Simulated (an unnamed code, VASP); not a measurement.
# RuAs2: results and run times by method

The system is a crystal of composition RuAs2. A relaxation of cell and atoms at the r²SCAN+rVV10 level (3 atoms, 8×8×8 k mesh) finished in 5.8 min in VASP, with 1 MPI rank on an Intel Xeon.

Starting cell: 3 atoms, space group Fm-3m, edges of 4.163 Å, angles of 60°, 17.00 Å³ per atom. Relaxation of cell and atoms, run with VASP 6.6.1. Settings: plane waves to 550 eV with PAW (As, Ru_pv); an 8×8×8 k mesh; no spin polarisation. r²SCAN+rVV10 took 5.8 min with 1 MPI rank on an Intel Xeon. Result: relaxed volume 17.17 Å³/atom, no gap.

The time of r²SCAN+rVV10 includes a first relaxation with PBE, which took 39 s.

Starting cell: 3 atoms, space group R-3m, edges of 5.201 Å, angles of 39.2°, 16.87 Å³ per atom. Relaxation of cell and atoms, computed with the unnamed code. Settings: plane waves to 420 eV with PAW; an 8×8×8 k mesh; no spin polarisation; PBEsol. Result: relaxed volume 16.97 Å³/atom, no gap.

Each step of the r²SCAN+rVV10 run was launched with `mpirun -np 1 vasp_std > vasp.out`.

Times are wall-clock times, each measured once on a host shared with other jobs, which makes it rough. The unnamed code was a development build of December 2026. The results hold for the settings shown, and need not be converged.
